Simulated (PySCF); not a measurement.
Timings for C5H6O2: B3LYP and PBE0

C5H6O2 (SMILES CC1C=C1OC=O) has 13 atoms, and is taken here as neutral and with spin multiplicity 1. An NMR calculation at the PBE0/pcSseg-1 level (149 basis functions) finished in 18 s in PySCF, on 1 thread of an Arm Neoverse V1.

Neighbour distances: C–O 1.19 to 1.35 Å, C–C 1.30 to 1.52 Å, C–H 1.06 to 1.10 Å. NMR calculation, run with PySCF 2.14.0 (with in-house routines). Settings: def2-SVP (128 functions); density fitting. B3LYP took 9.6 s on 1 thread of an Arm Neoverse V1. Result: mean C shielding 108.0 ppm, mean H shielding 28.72 ppm, HOMO–LUMO gap 5.94 eV.

Neighbour distances: C–O 1.19 to 1.35 Å, C–C 1.30 to 1.52 Å, C–H 1.06 to 1.10 Å. NMR calculation with field gradients, computed with PySCF 2.14.0 (with in-house routines). Settings: pcSseg-1 (149 functions); density fitting. PBE0 took 18 s on 1 thread of an Arm Neoverse V1. Result: mean C shielding 95.7 ppm, mean H shielding 28.30 ppm, HOMO–LUMO gap 6.36 eV.

Times are wall-clock times, each measured once on a host shared with other jobs, which makes it rough. The results hold for the settings shown, and need not be converged.
